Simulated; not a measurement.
# C2B at 4 levels of theory: results, times and hardware

C2B has 3 atoms, and is taken here with a charge of −1 and with spin multiplicity 1. A run at the CCSD(T)/def2-TZVPD level (111 basis functions) finished in 1.1 s, on 4 threads of an Arm Neoverse V1, building on an earlier run. Every run below took under ten seconds.

Neighbour distances: C–C 1.28 Å, B–C 1.37 Å. Single points, computed with an electronic-structure code. Settings: def2-TZVPD (111 functions). Hardware for each run: 4 threads of an Arm Neoverse V1.

| Method | Energy (hartree) | Correlation energy (hartree) | HOMO–LUMO gap (eV) | Wall time | Notes |
| --- | --- | --- | --- | --- | --- |
| PBE-D4 | −100.79986 | – | 1.97 | 0.40 s | no search from other starts; started from an earlier run |
| r²SCAN-D4 | −100.87067 | – | 2.35 | 0.80 s | no search from other starts; started from an earlier run |
| PBE0-D4 | −100.80134 | – | 4.05 | 0.40 s |  |
| CCSD(T) | −100.70375 | −0.41065 | – | 1.1 s | 3 frozen orbitals; no search from other starts; started from an earlier run |

No ratio to PBE-D4 is drawn for r²SCAN-D4, PBE0-D4 or CCSD(T), because of different settings or a start from an earlier run. The highest filled level lies above zero in at least one run, where the extra charge is then held only by the finite basis.

The CCSD(T) run was launched with `dft run in.yaml --threads 4 --pin off --events-out ev --progress --plain --max-ram 3916MiB`.

Each time is the wall time of a single run on a shared host, where other jobs can slow it. The times of the program are those of a development build of December 2026. Unless noted, its times include a search for a lower state from other starts. Results belong to these settings; their convergence is not shown here.
